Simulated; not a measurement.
# CH7BGaN at 2 levels of theory: results, times and hardware

CH7BGaN has 11 atoms, and is taken here as neutral and with spin multiplicity 1. A run at the r²SCAN-D4/def2-SVP level (109 basis functions) finished in 0.98 s, on 2 threads of an Intel Xeon 6975P-C (Granite Rapids). Every run below took under ten seconds.

Neighbour distances include: B–N 1.39 Å, B–C 1.58 Å, N–H 1.01 Å, C–H 1.09 Å. No bond of normal length joins CH6BN, Ga and H, which come within 2.00 Å. Single points, run with an electronic-structure code. Each run used 2 threads of an Intel Xeon 6975P-C (Granite Rapids).
- r²SCAN-D4 (def2-SVP, 109 functions; no search from other starts): 0.98 s; energy −2046.34932 hartree, HOMO–LUMO gap 2.80 eV
- HF (STO-3G, 40 functions): 0.46 s; energy −2020.37878 hartree

No cost ratio is given, since the runs differ in settings.

The r²SCAN-D4/def2-SVP run was launched with `dft run input.yaml --threads 2 --pin off --max-ram 4350MiB --events-out events.jsonl --progress --plain --runs-dir runs`.

Each time is the wall time of a single run on a host shared with other jobs, which makes it rough. The program was a development build of December 2026, and later builds may differ in speed. Unless noted, its times include a search for a lower state from other starts. The results hold for the settings shown, and need not be converged.
